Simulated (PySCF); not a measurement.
# Timings for C5H12Si2: LDA, PBE0 and more

C5H12Si2 (SMILES CCC[SiH2]C#C[SiH3]) has 19 atoms, and is taken here as neutral and with spin multiplicity 1. An NMR calculation at the PBE0/pcSseg-1 level (193 basis functions) finished in 27 s in PySCF, on 1 thread of an Arm Neoverse V2.

Neighbour distances: Si–C 1.85 to 1.90 Å, C–C 1.21 to 1.53 Å, Si–H 1.47 Å, C–H 1.09 Å. NMR calculations, computed with PySCF 2.14.0 (with in-house routines). Settings: density fitting. Hardware for each run: 1 thread of an Arm Neoverse V2.
- LDA (STO-3G, 55 functions): 8.4 s; mean C shielding 187.4 ppm, mean H shielding 31.29 ppm, HOMO–LUMO gap 7.62 eV
- HCTH407 (6-31G, 95 functions): 15 s; mean C shielding 144.3 ppm, mean H shielding 30.55 ppm, HOMO–LUMO gap 5.86 eV
- PBE0 (pcSseg-1, 193 functions; also field gradients): 27 s; mean C shielding 128.0 ppm, mean H shielding 29.26 ppm, HOMO–LUMO gap 7.51 eV

No ratio to LDA/STO-3G is drawn for PBE0/pcSseg-1, since the runs differ in settings.

Times are wall-clock times, each measured once on a host shared with other jobs, which makes it rough. Results belong to these settings; their convergence is not shown here.
